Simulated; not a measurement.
# C24H19S2 at 2 levels of theory: results, times and hardware

C24H19S2 (SMILES c1ccc(Sc2ccc([S+](c3ccccc3)c3ccccc3)cc2)cc1) has 45 atoms, and is taken here with a charge of +1 and with spin multiplicity 3, which need not be its ground state. A run at the PBE0-D4/def2-TZVP level (932 basis functions) finished in 15 s, on one NVIDIA H100 GPU and 2 threads of an AMD EPYC 7R13 (Zen 3).

Neighbour distances: C–S 1.76 to 1.80 Å, C–C 1.39 to 1.42 Å, C–H 1.10 Å. Single points, computed with an electronic-structure code. Settings: def2-TZVP (932 functions); unrestricted; no search from other starts; density fitting. Each one ran with one NVIDIA H100 GPU and 2 threads of an AMD EPYC 7R13 (Zen 3).

| Method | Energy (hartree) | Wall time | Notes |
| --- | --- | --- | --- |
| PBE-D4 | −1720.91030 | 9.6 s | started from an earlier run |
| PBE0-D4 | −1721.03453 | 15 s |  |

No cost ratio is given, since the runs differ in settings.

The PBE0-D4 run was launched with `dft run in.yaml --threads 2 --pin off --events-out ev --progress --plain --max-ram 22528MiB --backend cuda --devices 0, --max-vram 18GiB`.

Each time is the wall time of a single run on a host shared with other jobs, which makes it rough. Other jobs may have used the GPU too. The times of the program are those of a development build of December 2026. The results hold for the settings shown, and need not be converged.
